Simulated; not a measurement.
# What PBE0 and CCSD(T) cost for GaSiNH4

GaSiNH4 has 7 atoms, and is taken here with a charge of +1 and with spin multiplicity 2. A run at the CCSD(T)/def2-SVP level (84 basis functions) needed 14 s, on 1 thread of an Intel Xeon Platinum 8488C (Sapphire Rapids). Every run below took under a minute.

Neighbour distances: Ga–Si 2.74 Å, Si–N 1.70 Å, Si–H 1.48 Å, N–H 1.02 Å. Single points, computed with an electronic-structure code. Settings: unrestricted. Hardware for each run: 1 thread of an Intel Xeon Platinum 8488C (Sapphire Rapids).
- PBE0 (def2-TZVPD, 170 functions; also forces): 10 s; energy −2270.84830 hartree
- MP2 (def2-TZVPP, 177 functions; 15 frozen orbitals): 9.9 s; energy −2269.28875 hartree, correlation energy −0.50373 hartree
- CCSD(T) (def2-SVP, 84 functions; 15 frozen orbitals): 14 s; energy −2268.83659 hartree, correlation energy −0.47738 hartree

No ratio to PBE0/def2-TZVPD is drawn for MP2/def2-TZVPP or CCSD(T)/def2-SVP, since the runs differ in settings.

The CCSD(T)/def2-SVP run was launched with `dft run input.yaml --threads 1 --pin off --max-ram 2610MiB --events-out events.jsonl --progress --plain --runs-dir runs`.

Each time is the wall time of a single run on a shared host, where other jobs can slow it. The program was a development build of December 2026, and later builds may differ in speed. Unless noted, its times include a search for a lower state from other starts. The results hold for the settings shown, and need not be converged.
